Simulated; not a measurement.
# C5H8OSe: results and run times by method

C5H8OSe (SMILES C=C1COC(C)[Se]1) has 15 atoms, and is taken here as neutral and with spin multiplicity 1. A run at the r²SCAN-D4/def2-SVP level (156 basis functions) needed 2.9 s, on 4 threads of an Arm Neoverse V1. Every run below took under ten seconds.

Neighbour distances: C–Se 1.91 to 2.02 Å, C–O 1.38 to 1.41 Å, C–C 1.32 to 1.52 Å, C–H 1.08 to 1.10 Å. Single points, computed with an electronic-structure code. Each run used 4 threads of an Arm Neoverse V1.

| Method | Basis | Energy (hartree) | Wall time | Notes |
| --- | --- | --- | --- | --- |
| r²SCAN-D4 | def2-SVP (156 functions) | −2671.43441 | 2.9 s | no search from other starts |
| HF | STO-3G (56 functions) | −2639.06847 | 0.30 s |  |

No cost ratio is given, since the runs differ in settings.

The r²SCAN-D4/def2-SVP run was launched with `dft run input.yaml --threads 4 --pin off --max-ram 7830MiB --events-out events.jsonl --progress --plain --runs-dir runs`.

Times are wall-clock times, each measured once on a shared host, where other jobs can slow it. The program was a development build of December 2026, and later builds may differ in speed. Unless noted, its times include a search for a lower state from other starts. The results hold for the settings shown, and need not be converged.
